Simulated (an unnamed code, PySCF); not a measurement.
C3H7ClGe: results and run times by method

C3H7ClGe (SMILES C=[C](C)[GeH2][Cl]) has 12 atoms, and is taken here as neutral and with spin multiplicity 1. A run at the CCSD(T)/def2-SVP level (127 basis functions) needed 26 s in the unnamed code, on 2 threads of an Intel Xeon at 2.7 GHz.

Neighbour distances include: Ge–Cl 2.20 Å, Ge–C 1.95 Å, C–C 1.34 to 1.51 Å, Ge–H 1.54 Å. Single points, computed with the unnamed code. Each one ran with 2 threads of an Intel Xeon at 2.7 GHz.

Method   Basis                       Energy (hartree)  Correlation energy (hartree)  Wall time  Notes
MP2      def2-TZVPP (281 functions)  −2653.57412       −0.94665                      13 s       17 frozen orbitals
CCSD(T)  def2-SVP (127 functions)    −2652.92647       −0.85039                      26 s       17 frozen orbitals

No ratio is drawn from the two times, since the runs differ in settings.

Another geometry was used too. Neighbour distances include: Ge–Cl 2.11 Å, Ge–C 1.97 Å, C–C 1.32 to 1.49 Å, Ge–H 1.51 to 1.52 Å. TDDFT calculation with polarisability, computed with PySCF 2.14.0 (with in-house routines). Settings: def2-SVPD (181 functions); density fitting; PBE0 (6 singlets and 2 triplets). Result: lowest singlet excitation 6.33 eV, HOMO–LUMO gap 7.32 eV.

Neighbour distances include: Ge–Cl 2.11 Å, Ge–C 1.97 Å, C–C 1.32 to 1.49 Å, Ge–H 1.51 to 1.52 Å. Single point, run with the unnamed code. Settings: def2-SVP (127 functions); no search from other starts. r²SCAN-D4 took 2.2 s on 2 threads of an Intel Xeon at 2.7 GHz. Result: energy −2655.14871 hartree.

The CCSD(T)/def2-SVP run was launched with:
    dft run input.yaml --threads 2 --pin off --max-ram 4350MiB --events-out events.jsonl --progress --plain --runs-dir runs

Times are wall-clock times, each measured once on a host shared with other jobs, which makes it rough. The unnamed code was a development build of December 2026, and later builds may differ in speed. Unless noted, its times include a search for a lower state from other starts. The results hold for the settings shown, and need not be converged.
